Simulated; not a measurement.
# C2H13GaGeSi2 at 11 levels of theory: results, times and hardware

C2H13GaGeSi2 (SMILES [CH3][Ga]([SiH3])[GeH]([CH3])[SiH3]) has 19 atoms, and is taken here as neutral and with spin multiplicity 1. A run at the CCSD(T)/def2-TZVPP level (424 basis functions) took 24 s, on one NVIDIA H100 GPU and 4 threads of an AMD EPYC 7R13 (Zen 3). Every run below took under a minute.

Neighbour distances include: Ga–Ge 2.45 Å, Ge–Si 2.39 Å, Ga–Si 2.42 Å, Ge–C 1.97 Å. Single points, run with an electronic-structure code. Each one ran with one NVIDIA H100 GPU and 4 threads of an AMD EPYC 7R13 (Zen 3).

| Method | Basis | Energy (hartree) | Correlation energy (hartree) | HOMO–LUMO gap (eV) | Dipole (D) | Wall time | Notes |
| --- | --- | --- | --- | --- | --- | --- | --- |
| BLYP-D4 | def2-TZVPP (424 functions) | −4665.02397 | – | 2.96 | – | 2.3 s |  |
| revPBE-D4 | def2-TZVPP (424 functions) | −4664.53717 | – | 3.09 | – | 3.0 s |  |
| B97M-V | def2-TZVPP (424 functions) | −4664.03888 | – | 3.31 | – | 3.2 s |  |
| r²SCAN-D4 | def2-TZVPP (424 functions) | −4664.81972 | – | 3.38 | 1.69 | 2.7 s | also forces |
| HSE06-D4 | def2-TZVPP (424 functions) | −4664.07231 | – | 3.98 | – | 2.7 s |  |
| LC-ωPBE | def2-TZVPP (424 functions) | −4664.19106 | – | 9.14 | – | 3.4 s |  |
| PBE0-D4 | def2-TZVPP (424 functions) | −4664.09261 | – | 4.72 | – | 2.4 s |  |
| B2PLYP | def2-TZVPP (424 functions) | −4663.87511 | – | – | – | 4.2 s | 30 frozen orbitals |
| MP2 | def2-QZVPP (822 functions) | −4661.61381 | −1.66192 | – | – | 11 s | 30 frozen orbitals |
| RPA@PBE | def2-TZVPP (424 functions) | −4661.65627 | −1.91540 | – | – | 3.1 s | 30 frozen orbitals |
| CCSD(T) | def2-TZVPP (424 functions) | −4661.08076 | −1.23170 | – | – | 24 s | 30 frozen orbitals |

No ratio to BLYP-D4/def2-TZVPP is drawn for the higher levels, because of different settings or a GPU on a shared host.

The CCSD(T)/def2-TZVPP run was launched with `dft run in.yaml --threads 4 --pin off --events-out ev --progress --plain --max-ram 46080MiB --backend cuda --devices 0, --max-vram 37GiB`.

Each time is the wall time of a single run on a host shared with other jobs, which makes it rough. Other jobs may have used the GPU too. The program was a development build of December 2026, and later builds may differ in speed. Unless noted, its times include a search for a lower state from other starts. The results hold for the settings shown, and need not be converged.
